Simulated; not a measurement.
# How long does CCSD(T) take for Si2NH6?

Si2NH6 has 9 atoms, and is taken here with a charge of −1 and with spin multiplicity 1. A run at the CCSD(T)/def2-TZVPPD level (235 basis functions) needed 72 s, on 2 threads of an AMD EPYC 7B13 (Zen 3). Every run below took under five minutes.

Neighbour distances include: Si–Si 2.30 Å, Si–N 1.63 Å, Si–H 1.52 to 1.53 Å, N–H 1.02 Å. No bond of normal length joins Si2NH4 and H2, which come within 2.72 Å. Single points, run with an electronic-structure code. Settings: def2-TZVPPD (235 functions). Each one ran with 2 threads of an AMD EPYC 7B13 (Zen 3).

| Method | Energy (hartree) | Correlation energy (hartree) | HOMO–LUMO gap (eV) | Wall time | Notes |
| --- | --- | --- | --- | --- | --- |
| PBE-D4 | −636.99871 | – | – | 2.5 s |  |
| r²SCAN-D4 | −637.27479 | – | – | 4.5 s |  |
| B3LYP-D4 | −637.42548 | – | – | 3.3 s |  |
| PBE0-D4 | −637.04957 | – | 4.35 | 3.3 s |  |
| ωB97M-V | −637.27671 | – | – | 9.5 s |  |
| CCSD(T) | −636.35589 | −0.57569 | – | 72 s | 11 frozen orbitals |

On like hardware and at like settings, r²SCAN-D4 took about 1.8 times as long as PBE-D4, ωB97M-V about 3.9 times and CCSD(T) about 29 times.

The CCSD(T) run was launched with `dft run in.yaml --threads 2 --pin off --events-out ev --progress --plain --max-ram 4352MiB`.

Times are wall-clock times, each measured once on a host shared with other jobs, which makes it rough. The program was a development build of December 2026, and later builds may differ in speed. Unless noted, its times include a search for a lower state from other starts. Results belong to these settings; their convergence is not shown here.
